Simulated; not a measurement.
# How long does CCSD(T) take for C2H4AlClO?

C2H4AlClO has 9 atoms, and is taken here as neutral and with spin multiplicity 1. A run at the CCSD(T)/def2-TZVPP level (233 basis functions) took 87 s, on 4 threads of an Arm Neoverse V2. Every run below took under five minutes.

Neighbour distances include: Al–Cl 2.08 Å, Al–O 1.71 Å, Al–C 1.94 to 2.27 Å, C–O 1.45 Å. Single points, run with an electronic-structure code. Hardware for each run: 4 threads of an Arm Neoverse V2.

| Method | Basis | Energy (hartree) | Correlation energy (hartree) | HOMO–LUMO gap (eV) | Dipole (D) | Wall time | Notes |
| --- | --- | --- | --- | --- | --- | --- | --- |
| PBE-D4 | def2-TZVPP (233 functions) | −856.14972 | – | 5.20 | 1.94 | 2.2 s | also forces |
| r²SCAN-D4 | def2-TZVPP (233 functions) | −856.51606 | – | 5.91 | 1.96 | 4.3 s | also forces |
| B3LYP-D4 | def2-TZVPP (233 functions) | −856.70345 | – | 7.01 | 2.02 | 3.9 s | also forces |
| PBE0-D4 | def2-TZVPP (233 functions) | −856.21840 | – | 7.52 | – | 2.6 s |  |
| ωB97X-V | def2-TZVPP (233 functions) | −856.49797 | – | 11.87 | – | 7.0 s |  |
| B2PLYP | def2-TZVPP (233 functions) | −856.28883 | – | – | – | 4.6 s | 13 frozen orbitals |
| MP2 | def2-QZVPP (431 functions) | −855.44831 | −0.89815 | – | – | 17 s | 13 frozen orbitals |
| CCSD(T) | def2-TZVPP (233 functions) | −855.42879 | −0.90533 | – | – | 87 s | 13 frozen orbitals |

With matching settings and hardware, r²SCAN-D4/def2-TZVPP took about 2.0 times as long as PBE-D4/def2-TZVPP, and B3LYP-D4/def2-TZVPP about 1.8 times. No ratio to PBE-D4/def2-TZVPP is drawn for the other higher levels, since the runs differ in settings.

The CCSD(T)/def2-TZVPP run was launched with `dft run in.yaml --threads 4 --pin off --events-out ev --progress --plain --max-ram 10444MiB`.

Times are wall-clock times, each measured once on a host shared with other jobs, which makes it rough. The times of the program are those of a development build of December 2026. Unless noted, its times include a search for a lower state from other starts. The results hold for the settings shown, and need not be converged.
